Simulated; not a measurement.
# Timings for NH3SO: r²SCAN, CCSD(T) and more

NH3SO (SMILES ONS) has 6 atoms, and is taken here as neutral and with spin multiplicity 1. A run at the CCSD(T)/def2-TZVPP level (146 basis functions) needed 27 s, on 1 thread of an Arm Neoverse V2. Every run below took under a minute.

Neighbour distances include: N–S 1.73 Å, N–O 1.42 Å, S–H 1.34 Å, O–H 0.97 Å. Single points, computed with an electronic-structure code. Each one ran with 1 thread of an Arm Neoverse V2.

| Method | Basis | Energy (hartree) | Wall time | Notes |
| --- | --- | --- | --- | --- |
| r²SCAN-D4 | def2-SVP (61 functions) | −529.56237 | 1.3 s | no search from other starts |
| HF | STO-3G (22 functions) | −522.42867 | 0.10 s |  |

No cost ratio is given, since the runs differ in settings.

Another geometry was used too. Neighbour distances include: N–S 1.73 Å, N–O 1.40 Å, S–H 1.35 Å, O–H 0.96 Å. Single point, run with an electronic-structure code. Settings: def2-TZVPP (146 functions). CCSD(T) (7 frozen orbitals) took 27 s on 1 thread of an Arm Neoverse V2. Result: energy −529.25796 hartree, correlation energy −0.68698 hartree.

The CCSD(T)/def2-TZVPP run was launched with `dft run input.yaml --threads 1 --pin off --max-ram 2610MiB --events-out events.jsonl --progress --plain --runs-dir runs`.

Times are wall-clock times, each measured once on a shared host, where other jobs can slow it. The times of the program are those of a development build of December 2026. Unless noted, its times include a search for a lower state from other starts. Results belong to these settings; their convergence is not shown here.
